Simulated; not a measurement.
# Timings for Be2H3O: PBE and r²SCAN

The system is a crystal of composition Be2H3O. A run at the r²SCAN level (12 atoms, 12×12×2 k mesh) needed 6.3 s, on 1 thread of an AMD EPYC 9R45 (Zen 5). Every run below took under ten seconds.

Cell: 12 atoms, space group P-3m1, edges of 2.602, 2.602 and 20.885 Å, angles of 90°, 90° and 120°, 10.20 Å³ per atom. Single points with forces and stress, run with an electronic-structure code. Settings: no spin polarisation. Each one ran with 1 thread of an AMD EPYC 9R45 (Zen 5).

| Method | Basis | k mesh | Gap (eV) | Pressure (GPa) | Largest force (eV/Å) | Wall time |
| --- | --- | --- | --- | --- | --- | --- |
| PBE | PAW, 420 eV | 6×6×1 | 4.69 | 0.0 | 0.014 | 0.84 s |
| r²SCAN | PAW, 500 eV | 12×12×2 | 4.80 | −1.5 | 0.261 | 6.3 s |

No ratio is drawn from the two times, since the runs differ in settings.

The r²SCAN run was launched with `dft run input.yaml --threads 1 --pin off --max-ram 2560MiB --backend cpu --events-out ev --progress --plain --runs-dir out`.

Times are wall-clock times, each measured once on a host shared with other jobs, which makes it rough. The times of the program are those of a development build of December 2026. Gaps are read on the k mesh, which can miss the band edges. Results belong to these settings; their convergence is not shown here.
